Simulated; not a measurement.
How long does CCSD(T) take for BSiNH?

BSiNH has 4 atoms, and is taken here as neutral and with spin multiplicity 2. A run at the CCSD(T)/def2-QZVPP level (214 basis functions) finished in 8.2 min, on 4 threads of an AMD EPYC 9R45 (Zen 5). Every run below took under ten minutes.

Neighbour distances: Si–N 1.67 Å, B–Si 1.92 Å, Si–H 1.49 Å. Single points, computed with an electronic-structure code. Settings: unrestricted.

Method   Basis                       Energy (hartree)  Correlation energy (hartree)  Wall time  Hardware                                            Notes
LDA      cc-pVDZ (51 functions)      −367.52277        –                             4.4 s      1 thread, Arm Neoverse V2
PBE      cc-pVDZ (51 functions)      −369.17907        –                             10 s       1 thread, Arm Neoverse V2
r²SCAN   cc-pVDZ (51 functions)      −369.35751        –                             30 s       1 thread, Arm Neoverse V2
HF       cc-pVDZ (51 functions)      −368.44564        –                             3.3 s      1 thread, Arm Neoverse V2
B3LYP    cc-pVDZ (51 functions)      −369.44826        –                             7.5 s      1 thread, Arm Neoverse V2
PBE0     cc-pVDZ (51 functions)      −369.20156        –                             11 s       1 thread, Arm Neoverse V2
ωB97M-V  cc-pVDZ (51 functions)      −369.36875        –                             18 s       1 thread, Arm Neoverse V2
B2PLYP   cc-pVDZ (51 functions)      −369.21162        –                             21 s       1 thread, Arm Neoverse V2                           7 frozen orbitals
RPA@PBE  cc-pVDZ (51 functions)      −368.89677        −0.56077                      11 s       1 thread, Arm Neoverse V2                           7 frozen orbitals
CCSD(T)  cc-pVDZ (51 functions)      −368.73986        −0.29994                      39 s       1 thread, Arm Neoverse V2                           7 frozen orbitals
CCSD(T)  def2-TZVPP (118 functions)  −368.83964        −0.36370                      25 s       1 × NVIDIA H100 + 2 threads, AMD EPYC 7R13 (Zen 3)  7 frozen orbitals
CCSD(T)  def2-QZVPP (214 functions)  −368.87278        −0.38491                      8.2 min    4 threads, AMD EPYC 9R45 (Zen 5)                    7 frozen orbitals

No ratio to PBE/cc-pVDZ is drawn for the higher levels, because of different hardware or settings or searches for a lower state. Some correlated runs don't start from the lowest Hartree–Fock determinant. ⟨S²⟩ of the unrestricted determinant reaches 2.45, against 0.75 for a pure spin state. The T1 diagnostic reaches 0.094, so coupled cluster is less dependable here than usual.

The CCSD(T)/def2-QZVPP run was launched with:
    dft run in.yaml --threads 4 --pin off --events-out ev --progress --plain --max-ram 9574MiB

Each time is the wall time of a single run on a host shared with other jobs, which makes it rough. Other jobs may have used the GPU too. The times of the program are those of a development build of December 2026. Unless noted, its times include a search for a lower state from other starts. Results belong to these settings; their convergence is not shown here.
